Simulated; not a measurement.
# How long does r²SCAN0 take for CH3ClGeO?

CH3ClGeO has 7 atoms, and is taken here with a charge of +1 and with spin multiplicity 2. A run at the r²SCAN0/def2-TZVP level (165 basis functions) needed 47 s, on 2 threads of an Arm Neoverse V2.

Neighbour distances include: Ge–Cl 2.18 Å, Ge–C 1.92 Å, C–O 1.18 Å, Ge–H 1.60 Å. The geometry need not be a minimum. Single point with forces, run with an electronic-structure code. Settings: def2-TZVP (165 functions); unrestricted. r²SCAN0 took 47 s on 2 threads of an Arm Neoverse V2. Result: energy −2651.89992 hartree.

Another geometry was used too. Neighbour distances include: Ge–Cl 2.35 Å, Ge–C 2.03 Å, C–O 1.16 Å, Ge–H 1.36 to 1.58 Å. The geometry need not be a minimum. Single point, run with an electronic-structure code. Settings: 6-31G* (84 functions); unrestricted; density fitting. wPBEh took 5.5 s on 2 threads of an Arm Neoverse V2. Result: energy −2651.13545 hartree.

The r²SCAN0/def2-TZVP run was launched with `dft run in.yaml --threads 2 --pin off --events-out ev --progress --plain --max-ram 4352MiB`.

Each time is the wall time of a single run on a shared host, where other jobs can slow it. The times of the program are those of a development build of December 2026. Unless noted, its times include a search for a lower state from other starts. Results belong to these settings; their convergence is not shown here.
